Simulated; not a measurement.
# Si2H3OClF at 12 levels of theory: results, times and hardware

Si2H3OClF (SMILES F[Si](Cl)O[SiH3]) has 8 atoms, and is taken here as neutral and with spin multiplicity 2. A run at the CCSD(T)/def2-TZVPP level (230 basis functions) needed 3.0 min, on 4 threads of an Intel Xeon 6975P-C (Granite Rapids). Every run below took under five minutes.

Neighbour distances: Si–Cl 2.05 Å, Si–F 1.59 Å, Si–O 1.61 to 1.65 Å, Si–H 1.48 Å. Single points, computed with an electronic-structure code. Settings: unrestricted. Each one ran with 4 threads of an Intel Xeon 6975P-C (Granite Rapids).

| Method | Basis | Energy (hartree) | Correlation energy (hartree) | Dipole (D) | Wall time | Notes |
| --- | --- | --- | --- | --- | --- | --- |
| LDA | def2-TZVPP (230 functions) | −1211.33466 | – | – | 1.0 s |  |
| revPBE-D4 | def2-TZVPP (230 functions) | −1216.07181 | – | – | 1.6 s |  |
| B97M-V | def2-TZVPP (230 functions) | −1215.99864 | – | – | 5.5 s |  |
| r²SCAN-D4 | def2-TZVPP (230 functions) | −1216.17377 | – | 1.52 | 3.3 s | also forces |
| HF | 6-31++G** (120 functions) | −1213.54285 | – | 2.13 | 0.95 s | also forces |
| BHLYP-D4 | def2-TZVPP (230 functions) | −1216.27415 | – | – | 3.4 s |  |
| HSE06-D4 | def2-TZVPP (230 functions) | −1215.73131 | – | – | 3.1 s |  |
| PBE0-D4 | def2-TZVPP (230 functions) | −1215.75980 | – | – | 2.8 s |  |
| B2PLYP | def2-TZVPP (230 functions) | −1215.86107 | – | – | 3.7 s | 17 frozen orbitals |
| MP2 | def2-QZVPP (414 functions) | −1214.71963 | −0.96365 | – | 12 s | 17 frozen orbitals |
| RPA@PBE | def2-TZVPP (230 functions) | −1215.08096 | −1.44035 | – | 3.2 s | 17 frozen orbitals |
| CCSD(T) | def2-TZVPP (230 functions) | −1214.67016 | −0.95502 | – | 3.0 min | 17 frozen orbitals |

No ratio to LDA/def2-TZVPP is drawn for the higher levels, because of different settings or searches for a lower state.

The CCSD(T)/def2-TZVPP run was launched with `dft run in.yaml --threads 4 --pin off --events-out ev --progress --plain --max-ram 10444MiB`.

Each time is the wall time of a single run on a shared host, where other jobs can slow it. The program was a development build of December 2026, and later builds may differ in speed. Unless noted, its times include a search for a lower state from other starts. Results belong to these settings; their convergence is not shown here.
